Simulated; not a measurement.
# The cost of calculations on B3H9

B3H9 has 12 atoms, and is taken here as neutral and with spin multiplicity 3, which need not be its ground state. A run at the PBE0-D4/def2-TZVP level (147 basis functions) finished in 4.9 s, on 4 threads of an Arm Neoverse V1.

Neighbour distances: B–B 1.91 to 1.92 Å, B–H 1.19 to 1.32 Å. Single points, run with an electronic-structure code. Settings: def2-TZVP (147 functions); unrestricted; no search from other starts. Hardware for each run: 4 threads of an Arm Neoverse V1.

| Method | Energy (hartree) | Wall time | Notes |
| --- | --- | --- | --- |
| PBE-D4 | −79.51098 | 2.3 s | started from an earlier run |
| r²SCAN-D4 | −79.58963 | 3.6 s | started from an earlier run |
| PBE0-D4 | −79.52321 | 4.9 s |  |

No ratio to PBE-D4 is drawn for r²SCAN-D4 or PBE0-D4, because of different settings or a start from an earlier run.

The PBE0-D4 run was launched with `dft run in.yaml --threads 4 --pin off --events-out ev --progress --plain --max-ram 3916MiB`.

Times are wall-clock times, each measured once on a shared host, where other jobs can slow it. The program was a development build of December 2026, and later builds may differ in speed. Results belong to these settings; their convergence is not shown here.
